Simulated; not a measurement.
# What r²SCAN and CCSD(T) cost for TiHSeCl3

TiHSeCl3 (SMILES [Cl][Ti]([Cl])([Cl])[SeH]) has 6 atoms, and is taken here as neutral and with spin multiplicity 3, which need not be its ground state. A run at the CCSD(T)/def2-SVP level (122 basis functions) finished in 2.6 min, on 2 threads of an Arm Neoverse V1. Every run below took under five minutes.

Neighbour distances: Ti–Se 2.62 Å, Ti–Cl 2.19 to 2.31 Å, Se–H 1.47 Å. Single points, computed with an electronic-structure code. Settings: unrestricted. Each one ran with 2 threads of an Arm Neoverse V1.
- MP2 (def2-TZVPP, 252 functions; 29 frozen orbitals): 2.2 min; energy −4628.79636 hartree, correlation energy −1.18584 hartree
- CCSD(T) (def2-SVP, 122 functions; 29 frozen orbitals): 2.6 min; energy −4627.66102 hartree, correlation energy −0.94054 hartree

No ratio is drawn from the two times, since the runs differ in settings.

Another geometry was used too. Neighbour distances: Ti–Se 2.38 Å, Ti–Cl 2.15 to 2.16 Å, Se–H 1.48 Å. Single point, computed with an electronic-structure code. Settings: def2-TZVPD (252 functions); unrestricted. PBE0 took 2.6 min on 2 threads of an Arm Neoverse V1. Result: energy −4631.48449 hartree.

Another geometry was used too. Neighbour distances: Ti–Se 2.53 Å, Ti–Cl 2.12 to 2.26 Å, Se–H 1.46 Å. Single point, run with an electronic-structure code. Settings: def2-SVP (122 functions); unrestricted; no search from other starts. r²SCAN-D4 took 12 s on 2 threads of an Arm Neoverse V1. Result: energy −4631.46047 hartree.

The CCSD(T)/def2-SVP run was launched with `dft run input.yaml --threads 2 --pin off --max-ram 5220MiB --events-out events.jsonl --progress --plain --runs-dir runs`.

Each time is the wall time of a single run on a shared host, where other jobs can slow it. The times of the program are those of a development build of December 2026. Unless noted, its times include a search for a lower state from other starts. Results belong to these settings; their convergence is not shown here.
